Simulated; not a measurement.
# Timings for C6H7Cl: r²SCAN, CCSD(T) and more

C6H7Cl (SMILES C=CC=CC=CCl) has 14 atoms, and is taken here as neutral and with spin multiplicity 1. A run at the CCSD(T)/def2-SVP level (137 basis functions) needed 69 s, on 2 threads of an Intel Xeon at 2.5 GHz (Skylake/Cascade Lake). Every run below took under five minutes.

Neighbour distances: C–Cl 1.73 Å, C–C 1.36 to 1.45 Å, C–H 1.10 Å. Single points, run with an electronic-structure code. Each run used 2 threads of an Intel Xeon at 2.5 GHz (Skylake/Cascade Lake).

| Method | Basis | Energy (hartree) | Correlation energy (hartree) | Wall time | Notes |
| --- | --- | --- | --- | --- | --- |
| MP2 | def2-TZVPP (326 functions) | −691.96892 | −1.15231 | 38 s | 11 frozen orbitals |
| CCSD(T) | def2-SVP (137 functions) | −691.43769 | −1.03434 | 69 s | 11 frozen orbitals |

No cost ratio is given, since the runs differ in settings.

Another geometry was used too. Neighbour distances: C–Cl 1.72 Å, C–C 1.33 to 1.44 Å, C–H 1.08 Å. Single point, computed with an electronic-structure code. Settings: def2-SVP (137 functions); no search from other starts. r²SCAN-D4 took 5.7 s on 2 threads of an Intel Xeon at 2.5 GHz (Skylake/Cascade Lake). Result: energy −692.50646 hartree, HOMO–LUMO gap 3.23 eV.

The CCSD(T)/def2-SVP run was launched with `dft run input.yaml --threads 2 --pin off --max-ram 5220MiB --events-out events.jsonl --progress --plain --runs-dir runs`.

Each time is the wall time of a single run on a host shared with other jobs, which makes it rough. The times of the program are those of a development build of December 2026. Unless noted, its times include a search for a lower state from other starts. The results hold for the settings shown, and need not be converged.
